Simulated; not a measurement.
# Si3H4BrF: results and run times by method

Si3H4BrF (SMILES F[Si-]1[Br+][SiH]1[SiH3]) has 9 atoms, and is taken here as neutral and with spin multiplicity 1. A run at the CCSD(T)/def2-SVP level (120 basis functions) needed 17 s, on 2 threads of an Intel Xeon Platinum 8375C (Ice Lake). Every run below took under a minute.

Neighbour distances: Si–Br 2.35 to 2.70 Å, Si–Si 2.34 to 2.41 Å, Si–F 1.65 Å, Si–H 1.49 to 1.50 Å. Single points, computed with an electronic-structure code. Each one ran with 2 threads of an Intel Xeon Platinum 8375C (Ice Lake).
- PBE0 (def2-SVPD, 168 functions; also forces): 8.4 s; energy −3543.52598 hartree, HOMO–LUMO gap 4.70 eV, dipole 1.86 D
- MP2 (def2-TZVPP, 261 functions; 25 frozen orbitals): 14 s; energy −3541.98056 hartree, correlation energy −0.87424 hartree
- CCSD(T) (def2-SVP, 120 functions; 25 frozen orbitals): 17 s; energy −3541.11456 hartree, correlation energy −0.76456 hartree

No ratio to PBE0/def2-SVPD is drawn for MP2/def2-TZVPP or CCSD(T)/def2-SVP, since the runs differ in settings.

The CCSD(T)/def2-SVP run was launched with `dft run input.yaml --threads 2 --pin off --max-ram 4350MiB --events-out events.jsonl --progress --plain --runs-dir runs`.

Times are wall-clock times, each measured once on a host shared with other jobs, which makes it rough. The program was a development build of December 2026, and later builds may differ in speed. Unless noted, its times include a search for a lower state from other starts. The results hold for the settings shown, and need not be converged.
